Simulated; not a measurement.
# Timings for CH8Al2OSi: PBE, CCSD(T) and more

CH8Al2OSi has 13 atoms, and is taken here as neutral and with spin multiplicity 1. A run at the CCSD(T)/def2-TZVPP level (300 basis functions) finished in 2.9 min, on 4 threads of an Arm Neoverse V2.

Neighbour distances include: Al–O 1.72 to 1.91 Å, Si–C 1.86 Å, Al–C 1.96 Å, C–O 1.52 Å. Single points, run with an electronic-structure code. Hardware for each run: 4 threads of an Arm Neoverse V2.

| Method | Basis | Energy (hartree) | Correlation energy (hartree) | HOMO–LUMO gap (eV) | Dipole (D) | Wall time | Notes |
| --- | --- | --- | --- | --- | --- | --- | --- |
| PBE-D4 | def2-TZVPP (300 functions) | −892.00249 | – | 3.55 | 2.49 | 3.1 s | also forces |
| r²SCAN-D4 | def2-TZVPP (300 functions) | −892.42802 | – | 4.12 | 2.50 | 6.0 s | also forces |
| B3LYP-D4 | def2-TZVPP (300 functions) | −892.66827 | – | 5.11 | 2.48 | 6.5 s | also forces |
| PBE0-D4 | def2-TZVPP (300 functions) | −892.08837 | – | 5.52 | – | 3.6 s |  |
| ωB97X-V | def2-TZVPP (300 functions) | −892.41297 | – | 9.78 | – | 10 s |  |
| B2PLYP | def2-TZVPP (300 functions) | −892.12690 | – | – | – | 6.5 s | 17 frozen orbitals |
| MP2 | def2-QZVPP (564 functions) | −891.02671 | −0.75090 | – | – | 26 s | 17 frozen orbitals |
| CCSD(T) | def2-TZVPP (300 functions) | −891.03304 | −0.78706 | – | – | 2.9 min | 17 frozen orbitals |

On like hardware and at like settings, r²SCAN-D4/def2-TZVPP took about 1.9 times as long as PBE-D4/def2-TZVPP, and B3LYP-D4/def2-TZVPP about 2.1 times. No ratio to PBE-D4/def2-TZVPP is drawn for the other higher levels, since the runs differ in settings.

The CCSD(T)/def2-TZVPP run was launched with `dft run in.yaml --threads 4 --pin off --events-out ev --progress --plain --max-ram 10444MiB`.

Each time is the wall time of a single run on a shared host, where other jobs can slow it. The program was a development build of December 2026, and later builds may differ in speed. Unless noted, its times include a search for a lower state from other starts. Results belong to these settings; their convergence is not shown here.
